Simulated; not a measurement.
# What PBEsol and HSE06 cost for SnC77H48

The system is a wire of composition SnC77H48. A run at the HSE06 level (126 atoms, 1×1×1 k mesh) took 56 s, on one NVIDIA GB300 GPU and 8 threads of an Arm Neoverse V2.

Cell: 126 atoms, edges of 20.200, 20.200 and 7.539 Å, angles of 90°. Single point with forces, populations and analysis of states, run with an electronic-structure code. Settings: plane waves to 420 eV with PAW; a 1×1×1 k mesh; no spin polarisation. HSE06 took 56 s on one NVIDIA GB300 GPU and 8 threads of an Arm Neoverse V2. Result: largest force 0.464 eV/Å.

At one k point in this cell, the results of HSE06 may be off.

Starting cell: 126 atoms, edges of 20.200, 20.200 and 7.539 Å, angles of 90°. Its atoms' positions may differ from those above. Relaxation of the atoms, computed with an electronic-structure code. Further output: populations. Settings: plane waves to 420 eV with PAW; a 1×1×2 k mesh; no spin polarisation. PBEsol took 25 s on one NVIDIA GB300 GPU and 8 threads of an Arm Neoverse V2. Result: gap 2.06 eV.

The HSE06 run was launched with `dft run in.yaml --threads 8 --pin off --max-ram 118750MiB --runs-dir r --events-out ev --progress --plain --backend cuda --devices 0,`.

Each time is the wall time of a single run on a host shared with other jobs, which makes it rough. Other jobs may have used the GPU too. The times of the program are those of a development build of December 2026. Gaps lie between the cell's highest filled and lowest empty level on the k mesh. The 1×1×1 mesh is coarse, and a denser one would cost more. Results belong to these settings; their convergence is not shown here.
